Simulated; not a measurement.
What PBE and r²SCAN cost for Mn2P

The system is a crystal of composition Mn2P. A run at the r²SCAN level (6 atoms, 10×10×6 k mesh) needed 2.7 min, on 1 thread of an Arm Neoverse V2.

Cell: 6 atoms, space group P4/nmm, edges of 3.451, 3.451 and 6.075 Å, angles of 90°, 12.06 Å³ per atom. Single points with forces, stress and populations, run with an electronic-structure code. Settings: a 10×10×6 k mesh; spin-polarised. Each run used 1 thread of an Arm Neoverse V2.

Method  Basis        Gap (eV)  Pressure (GPa)  Largest force (eV/Å)  Net moment (μB)  Wall time  Notes
PBE     PAW, 420 eV  none      0.0             0.002                 8.92             2.8 min    also bands on a path, DOS, Bader charges and fields on a grid
r²SCAN  PAW, 500 eV  none      3.1             0.299                 10.11            2.7 min

No cost ratio is given, since the runs differ in settings.

The r²SCAN run was launched with:
    dft run input.yaml --threads 1 --pin off --max-ram 2560MiB --backend cpu --events-out ev --progress --plain --runs-dir out

Each time is the wall time of a single run on a host shared with other jobs, which makes it rough. The program was a development build of December 2026, and later builds may differ in speed. With spin, its times can include a search for a lower state. Some runs may not have reached the lowest state. The results hold for the settings shown, and need not be converged.
